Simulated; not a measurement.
# BeCd2O: results and run times by method

The system is a crystal of composition BeCd2O. A run at the r²SCAN level (4 atoms, 12×12×12 k mesh) finished in 59 s, on 1 thread of an Intel Xeon at 2.7 GHz. Every run below took under five minutes.

Cell: 4 atoms, space group R3m, edges of 11.032 Å, angles of 14.6°, 18.64 Å³ per atom. Single points with forces and stress, computed with an electronic-structure code. Settings: a 12×12×12 k mesh; no spin polarisation. Each run used 1 thread of an Intel Xeon at 2.7 GHz.

| Method | Basis | Gap (eV) | Pressure (GPa) | Largest force (eV/Å) | Wall time | Notes |
| --- | --- | --- | --- | --- | --- | --- |
| PBE | PAW, 420 eV | none | 0.0 | 0.001 | 2.2 min | also bands on a path, DOS, Bader charges, populations and fields on a grid |
| r²SCAN | PAW, 500 eV | none | −2.2 | 0.031 | 59 s |  |

No cost ratio is given, since the runs differ in settings.

The r²SCAN run was launched with `dft run input.yaml --threads 1 --pin off --max-ram 2560MiB --backend cpu --events-out ev --progress --plain --runs-dir out`.

Times are wall-clock times, each measured once on a shared host, where other jobs can slow it. The program was a development build of December 2026, and later builds may differ in speed. Results belong to these settings; their convergence is not shown here.
